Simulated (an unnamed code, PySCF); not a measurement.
# What r²SCAN and CCSD(T) cost for C5H7NO

C5H7NO (SMILES Cn1ccc(O)c1) has 14 atoms, and is taken here as neutral and with spin multiplicity 1. A run at the CCSD(T)/def2-SVP level (133 basis functions) needed 66 s in the unnamed code, on 2 threads of an Intel Xeon at 2.5 GHz (Skylake/Cascade Lake).

Neighbour distances include: C–O 1.36 Å, C–N 1.37 to 1.44 Å, C–C 1.39 to 1.42 Å, O–H 0.97 Å. Single points, computed with the unnamed code. Each run used 2 threads of an Intel Xeon at 2.5 GHz (Skylake/Cascade Lake).
- MP2 (def2-TZVPP, 315 functions; 7 frozen orbitals): 29 s; energy −324.07138 hartree, correlation energy −1.25489 hartree
- CCSD(T) (def2-SVP, 133 functions; 7 frozen orbitals): 66 s; energy −323.55425 hartree, correlation energy −1.10122 hartree

No cost ratio is given, since the runs differ in settings.

Another geometry was used too. Neighbour distances include: C–O 1.37 Å, C–N 1.35 to 1.43 Å, C–C 1.37 to 1.41 Å, O–H 0.96 Å. TDDFT calculation with polarisability, computed with PySCF 2.14.0 (with in-house routines). Settings: def2-SVPD (199 functions); density fitting; continuum solvent, chloroform; PBE0 (1 singlet and 2 triplets). Result: lowest singlet excitation 5.36 eV, HOMO–LUMO gap 6.59 eV.

Neighbour distances include: C–O 1.37 Å, C–N 1.35 to 1.43 Å, C–C 1.37 to 1.41 Å, O–H 0.96 Å. Single point, computed with the unnamed code. Settings: def2-SVP (133 functions); no search from other starts. r²SCAN-D4 took 4.8 s on 2 threads of an Intel Xeon at 2.5 GHz (Skylake/Cascade Lake). Result: energy −324.27392 hartree, HOMO–LUMO gap 5.07 eV.

The CCSD(T)/def2-SVP run was launched with `dft run input.yaml --threads 2 --pin off --max-ram 5220MiB --events-out events.jsonl --progress --plain --runs-dir runs`.

Times are wall-clock times, each measured once on a host shared with other jobs, which makes it rough. The unnamed code was a development build of December 2026, and later builds may differ in speed. Unless noted, its times include a search for a lower state from other starts. The results hold for the settings shown, and need not be converged.
